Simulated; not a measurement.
# C2H4FNOSi: results and run times by method

C2H4FNOSi (SMILES N#CC(O)(F)[SiH3]) has 10 atoms, and is taken here as neutral and with spin multiplicity 1. A run at the CCSD(T)/def2-TZVPP level (253 basis functions) finished in 2.1 min, on 4 threads of an Intel Xeon Platinum 8488C (Sapphire Rapids). Every run below took under five minutes.

Neighbour distances include: Si–C 1.93 Å, C–F 1.39 Å, C–O 1.37 Å, C–N 1.15 Å. Single points, computed with an electronic-structure code. Each run used 4 threads of an Intel Xeon Platinum 8488C (Sapphire Rapids).

| Method | Basis | Energy (hartree) | Correlation energy (hartree) | HOMO–LUMO gap (eV) | Dipole (D) | Wall time | Notes |
| --- | --- | --- | --- | --- | --- | --- | --- |
| LDA | def2-TZVPP (253 functions) | −594.53637 | – | 6.08 | – | 1.4 s |  |
| BLYP-D4 | def2-TZVPP (253 functions) | −597.98455 | – | 6.23 | – | 1.9 s |  |
| B97M-V | def2-TZVPP (253 functions) | −597.88183 | – | 6.86 | – | 6.0 s |  |
| r²SCAN-D4 | def2-TZVPP (253 functions) | −597.84705 | – | 6.79 | 2.33 | 4.2 s | also forces |
| HSE06-D4 | def2-TZVPP (253 functions) | −597.55452 | – | 7.86 | – | 3.7 s |  |
| PBE0-D4 | def2-TZVPP (253 functions) | −597.57574 | – | 8.65 | – | 2.8 s |  |
| ωB97X-V | def2-TZVPP (253 functions) | −597.88210 | – | 13.20 | – | 6.5 s |  |
| B2PLYP | def2-TZVPP (253 functions) | −597.70073 | – | – | – | 6.5 s | 10 frozen orbitals |
| MP2 | def2-QZVPP (475 functions) | −597.06778 | −1.19289 | – | – | 24 s | 10 frozen orbitals |
| RPA@PBE | def2-TZVPP (253 functions) | −597.52296 | −1.74619 | – | – | 5.5 s | 10 frozen orbitals |
| CCSD(T) | def2-TZVPP (253 functions) | −597.03328 | −1.18024 | – | – | 2.1 min | 10 frozen orbitals |

On like hardware and at like settings, B2PLYP/def2-TZVPP took about 4.8 times as long as LDA/def2-TZVPP, RPA@PBE/def2-TZVPP about 4.1 times and CCSD(T)/def2-TZVPP about 94 times. No ratio to LDA/def2-TZVPP is drawn for r²SCAN-D4/def2-TZVPP or MP2/def2-QZVPP, since the runs differ in settings.

Each time is the wall time of a single run on a shared host, where other jobs can slow it. The times of the program are those of a development build of December 2026. Unless noted, its times include a search for a lower state from other starts. The results hold for the settings shown, and need not be converged.
